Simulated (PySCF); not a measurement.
# How long does PBE0 take for C6H7F7?

C6H7F7 (SMILES FCC(F)CC(F)C(F)(F)C(F)F) has 20 atoms, and is taken here as neutral and with spin multiplicity 1. An NMR calculation at the PBE0/6-31G* level (196 basis functions) needed 33 s in PySCF, on 1 thread of an Arm Neoverse V2. Every run below took under a minute.

Neighbour distances: C–F 1.34 to 1.38 Å, C–C 1.53 to 1.55 Å, C–H 1.09 to 1.10 Å. NMR calculation, computed with PySCF 2.14.0 (with in-house routines). Settings: 6-31G* (196 functions); density fitting. PBE0 took 33 s on 1 thread of an Arm Neoverse V2. Result: mean C shielding 109.9 ppm, mean H shielding 27.96 ppm, HOMO–LUMO gap 10.69 eV.

Another geometry was used too. Neighbour distances: C–F 1.34 to 1.37 Å, C–C 1.52 to 1.55 Å, C–H 1.09 to 1.10 Å. NMR calculation, run with PySCF 2.14.0 (with in-house routines). Settings: 6-31G* (196 functions); density fitting. BP86 took 49 s on 1 thread of an Arm Neoverse V2. Result: mean C shielding 103.5 ppm, mean H shielding 27.83 ppm, HOMO–LUMO gap 7.76 eV.

Each time is the wall time of a single run on a shared host, where other jobs can slow it. The results hold for the settings shown, and need not be converged.
